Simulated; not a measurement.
CH5LiOSi2: results and run times by method

CH5LiOSi2 (SMILES [Li][Si](=O)C[SiH3]) has 10 atoms, and is taken here as neutral and with spin multiplicity 1. A run at the r²SCAN-D4/def2-SVP level (98 basis functions) needed 1.9 s, on 2 threads of an Arm Neoverse V2. Every run below took under ten seconds.

Neighbour distances include: Si–O 1.52 Å, Si–C 1.87 to 1.96 Å, Li–Si 2.45 Å, Si–H 1.46 to 1.51 Å. Single points, computed with an electronic-structure code. Hardware for each run: 2 threads of an Arm Neoverse V2.

Method     Basis                    Energy (hartree)  Wall time  Notes
r²SCAN-D4  def2-SVP (98 functions)  −702.44066        1.9 s      no search from other starts
HF         STO-3G (38 functions)    −692.64408        0.18 s

No cost ratio is given, since the runs differ in settings.

The r²SCAN-D4/def2-SVP run was launched with:
    dft run input.yaml --threads 2 --pin off --max-ram 4350MiB --events-out events.jsonl --progress --plain --runs-dir runs

Each time is the wall time of a single run on a shared host, where other jobs can slow it. The times of the program are those of a development build of December 2026. Unless noted, its times include a search for a lower state from other starts. The results hold for the settings shown, and need not be converged.
